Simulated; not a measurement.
How long does r²SCAN take for Rb2PdP2?

The system is a crystal of composition Rb2PdP2. A relaxation of cell and atoms at the r²SCAN+rVV10 level (5 atoms, 8×8×8 k mesh) needed 1.9 min, on 2 threads of an Intel Xeon Platinum 8259CL (Cascade Lake). Every run below took under five minutes.

Starting cell: 5 atoms, space group R-3m, edges of 11.304 Å, angles of 18.7°, 26.02 Å³ per atom. Relaxation of cell and atoms, run with an electronic-structure code. Settings: plane waves to 500 eV with PAW; an 8×8×8 k mesh; no spin polarisation. r²SCAN+rVV10 took 1.9 min on 2 threads of an Intel Xeon Platinum 8259CL (Cascade Lake). Result: relaxed volume 26.42 Å³/atom, no gap.

Starting cell: 5 atoms, space group R-3m, edges of 10.260 Å, angles of 23°, 29.02 Å³ per atom. Relaxation of cell and atoms, computed with an electronic-structure code. Settings: plane waves to 420 eV with PAW; a 6×6×6 k mesh; no spin polarisation. PBEsol took 63 s on 2 threads of an Intel Xeon Platinum 8259CL (Cascade Lake). Result: relaxed volume 26.02 Å³/atom, no gap.

The r²SCAN+rVV10 run was launched with:
    dft run input.yaml --threads 2 --pin off --max-ram 2211MiB --backend cpu --events-out ev --progress --plain --runs-dir out

Each time is the wall time of a single run on a host shared with other jobs, which makes it rough. The program was a development build of December 2026, and later builds may differ in speed. Results belong to these settings; their convergence is not shown here.
